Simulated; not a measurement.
C3H7GaOS at 2 levels of theory: results, times and hardware

C3H7GaOS has 13 atoms, and is taken here as neutral and with spin multiplicity 1. A run at the r²SCAN-D4/def2-SVP level (141 basis functions) finished in 4.5 s, on 2 threads of an Intel Xeon at 2.5 GHz (Skylake/Cascade Lake).

Neighbour distances include: Ga–S 2.76 Å, Ga–O 1.74 Å, Ga–C 2.01 Å, C–S 1.86 Å. Single points, computed with an electronic-structure code. Each one ran with 2 threads of an Intel Xeon at 2.5 GHz (Skylake/Cascade Lake).

Method     Basis                     Energy (hartree)  HOMO–LUMO gap (eV)  Wall time  Notes
r²SCAN-D4  def2-SVP (141 functions)  −2516.12417       4.28                4.5 s      no search from other starts
HF         STO-3G (54 functions)     −2484.15215       –                   0.99 s

No ratio is drawn from the two times, since the runs differ in settings.

The r²SCAN-D4/def2-SVP run was launched with:
    dft run input.yaml --threads 2 --pin off --max-ram 5220MiB --events-out events.jsonl --progress --plain --runs-dir runs

Times are wall-clock times, each measured once on a host shared with other jobs, which makes it rough. The program was a development build of December 2026, and later builds may differ in speed. Unless noted, its times include a search for a lower state from other starts. Results belong to these settings; their convergence is not shown here.
